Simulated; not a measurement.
# How long does CCSDT(Q) take for Al2H3?

Al2H3 has 5 atoms, and is taken here as neutral and with spin multiplicity 4, which need not be its ground state. A run at the CCSDT(Q)/cc-pVDZ level (51 basis functions) took 19 s, on 1 thread of an Arm Neoverse V2. Every run below took under a minute.

Neighbour distances: Al–Al 2.46 Å, Al–H 1.59 Å. Single points, run with an electronic-structure code. Each run used 1 thread of an Arm Neoverse V2.

| Method | Basis | Energy (hartree) | Correlation energy (hartree) | Dipole (D) | Wall time | Notes |
| --- | --- | --- | --- | --- | --- | --- |
| LDA | cc-pVDZ (51 functions) | −484.32020 | – | – | 2.8 s | unrestricted |
| PBE | cc-pVDZ (51 functions) | −486.19161 | – | – | 5.5 s | unrestricted |
| r²SCAN | cc-pVDZ (51 functions) | −486.41908 | – | 0.39 | 3.5 s | unrestricted; also forces |
| HF | cc-pVDZ (51 functions) | −485.41899 | – | – | 0.42 s | unrestricted |
| B3LYP | cc-pVDZ (51 functions) | −486.50872 | – | – | 1.7 s | unrestricted |
| HSE06 | cc-pVDZ (51 functions) | −486.22746 | – | – | 2.0 s | unrestricted |
| PBE0 | cc-pVDZ (51 functions) | −486.23985 | – | 0.25 | 2.0 s | unrestricted; also forces |
| B2PLYP | cc-pVDZ (51 functions) | −486.21212 | – | – | 1.6 s | 10 frozen orbitals; unrestricted |
| RPA@PBE | cc-pVDZ (51 functions) | −485.66606 | −0.27668 | – | 6.0 s | 10 frozen orbitals; unrestricted |
| SC-NEVPT2(7,7) | STO-3G (21 functions) | −479.46113 | – | – | 0.90 s | frozen core; restricted open-shell; no search from other starts; density fitting |
| CCSD(T) | cc-pVDZ (51 functions) | −485.56300 | −0.14401 | – | 3.4 s | 10 frozen orbitals; unrestricted; also forces |
| CCSDT(Q) | cc-pVDZ (51 functions) | −485.56477 | −0.14577 | – | 19 s | 10 frozen orbitals; unrestricted |

No ratio to PBE/cc-pVDZ is drawn for the higher levels, because of different settings or searches for a lower state. CCSDT(Q)/cc-pVDZ lies 1.77 millihartree below CCSD(T)/cc-pVDZ.

The CCSDT(Q)/cc-pVDZ run was launched with `dft run in.yaml --threads 1 --pin off --events-out ev --progress --plain --max-ram 2393MiB`.

Times are wall-clock times, each measured once on a shared host, where other jobs can slow it. The program was a development build of December 2026, and later builds may differ in speed. Unless noted, its times include a search for a lower state from other starts. Results belong to these settings; their convergence is not shown here.
